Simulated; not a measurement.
How long does r²SCAN take for Sn5Si?

The system is a crystal of composition Sn5Si. A run at the r²SCAN level (12 atoms, 12×12×2 k mesh) needed 45 s, on 1 thread of an AMD EPYC 9R45 (Zen 5).

Cell: 12 atoms, space group P-3m1, edges of 4.568, 4.568 and 22.503 Å, angles of 90°, 90° and 120°, 33.89 Å³ per atom. Single points with forces and stress, computed with an electronic-structure code. Settings: no spin polarisation. Hardware for each run: 1 thread of an AMD EPYC 9R45 (Zen 5).

Method  Basis        k mesh   Gap (eV)  Pressure (GPa)  Largest force (eV/Å)  Wall time
PBE     PAW, 420 eV  6×6×1    none      0.1             0.021                 4.4 s
r²SCAN  PAW, 500 eV  12×12×2  none      −1.6            0.159                 45 s

No ratio is drawn from the two times, since the runs differ in settings.

The r²SCAN run was launched with:
    dft run input.yaml --threads 1 --pin off --max-ram 2560MiB --backend cpu --events-out ev --progress --plain --runs-dir out

Times are wall-clock times, each measured once on a shared host, where other jobs can slow it. The times of the program are those of a development build of December 2026. The results hold for the settings shown, and need not be converged.
